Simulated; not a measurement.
# What PBE and r²SCAN cost for Ta3Al2

The system is a crystal of composition Ta3Al2. A run at the r²SCAN level (10 atoms, 6×6×10 k mesh) needed 76 s, on 1 thread of an Arm Neoverse V1.

Cell: 10 atoms, space group P4/mbm, edges of 6.973, 6.973 and 3.497 Å, angles of 90°, 17.00 Å³ per atom. Single points with forces and stress, run with an electronic-structure code. Settings: a 6×6×10 k mesh; no spin polarisation. Hardware for each run: 1 thread of an Arm Neoverse V1.
- PBE (plane waves to 420 eV with PAW; also bands on a path, DOS, Bader charges, populations and fields on a grid): 6.7 min; no gap, pressure 0.0 GPa, largest force 0.002 eV/Å
- r²SCAN (plane waves to 500 eV with PAW): 76 s; no gap, pressure −2.7 GPa, largest force 0.023 eV/Å

No ratio is drawn from the two times, since the runs differ in settings.

The r²SCAN run was launched with `dft run input.yaml --threads 1 --pin off --max-ram 2560MiB --backend cpu --events-out ev --progress --plain --runs-dir out`.

Times are wall-clock times, each measured once on a host shared with other jobs, which makes it rough. The program was a development build of December 2026, and later builds may differ in speed. The results hold for the settings shown, and need not be converged.
